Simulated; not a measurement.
What HF and r²SCAN cost for CBr2Cl2

CBr2Cl2 (SMILES Cl[Cl+][C-](Br)Br) has 5 atoms, and is taken here as neutral and with spin multiplicity 1. A run at the r²SCAN-D4/def2-SVP level (114 basis functions) needed 3.3 s, on 2 threads of an Arm Neoverse V2.

Neighbour distances: C–Br 1.89 Å, Cl–Cl 2.34 Å, C–Cl 1.63 Å. Single points, computed with an electronic-structure code. Each run used 2 threads of an Arm Neoverse V2.

Method     Basis                     Energy (hartree)  Wall time  Notes
r²SCAN-D4  def2-SVP (114 functions)  −6105.67399       3.3 s      no search from other starts
HF         STO-3G (59 functions)     −6035.67349       0.58 s

No ratio is drawn from the two times, since the runs differ in settings.

The r²SCAN-D4/def2-SVP run was launched with:
    dft run input.yaml --threads 2 --pin off --max-ram 4350MiB --events-out events.jsonl --progress --plain --runs-dir runs

Times are wall-clock times, each measured once on a host shared with other jobs, which makes it rough. The program was a development build of December 2026, and later builds may differ in speed. Unless noted, its times include a search for a lower state from other starts. The results hold for the settings shown, and need not be converged.
